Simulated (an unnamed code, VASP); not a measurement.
# What PBE and HSE06 cost for MgIn15O23

The system is a supercell of composition MgIn15O23. A run at the HSE06 level (39 atoms, 1×1×1 shifted k mesh) needed 3.2 min in the unnamed code, on 8 threads of an Arm Neoverse V1.

Cell: 39 atoms, edges of 8.910 Å, angles of 109.5°, 13.96 Å³ per atom. Single points with forces, computed with the unnamed code. Settings: spin-polarised; total moment held. Hardware for each run: 8 threads of an Arm Neoverse V1.

| Method | Basis | k mesh | Gap (eV) | Largest force (eV/Å) | Net moment (μB) | Wall time |
| --- | --- | --- | --- | --- | --- | --- |
| LDA | PAW (an earlier set), 420 eV | 1×1×1 shifted | 0.33 | 0.446 | 1.00 | 9.1 s |
| PBE | PAW (an earlier set), 420 eV | 2×2×2 shifted | none | 0.530 | 1.00 | 37 s |
| r²SCAN | PAW (an earlier set), 500 eV | 1×1×1 shifted | 0.88 | 0.180 | 1.00 | 20 s |
| HSE06 | PAW (an earlier set), 420 eV | 1×1×1 shifted | 1.38 | 0.299 | 1.00 | 3.2 min |

No ratio to PBE is drawn for r²SCAN or HSE06, since the runs differ in settings. The gap is 1.05 eV wider with HSE06 than with LDA.

Cell: 39 atoms, edges of 8.910 Å, angles of 109.5°, 13.96 Å³ per atom. Its atoms' positions may differ from those above. Single points with forces, stress and populations, run with VASP 6.6.1. Settings: plane waves to 520 eV with PAW (In_d, Mg, O); a 1×1×1 k mesh; spin-polarised; total moment held.

| Method | Pressure (GPa) | Largest force (eV/Å) | Net moment (μB) | Hardware | Notes |
| --- | --- | --- | --- | --- | --- |
| PBE | 0.2 | 0.050 | 1.00 | 1 MPI rank, Intel Xeon | also fields on a grid |
| PBE0 | −6.7 | 0.253 | 1.00 | 1 × NVIDIA H100 + 4 MPI ranks, AMD EPYC 7R13 (Zen 3) | PRECFOCK = Fast |

The HSE06 run was launched with `dft run input.yaml --threads 8 --pin off --max-ram 18841MiB --backend cpu --events-out ev --progress --plain --runs-dir out`.

Times are wall-clock times, each measured once on a shared host, where other jobs can slow it. The unnamed code was a development build of December 2026, and later builds may differ in speed. With spin, its times can include a search for a lower state. Gaps lie between the cell's highest filled and lowest empty level on the k mesh. The 1×1×1 mesh is coarse, and a denser one would cost more. Results belong to these settings; their convergence is not shown here.
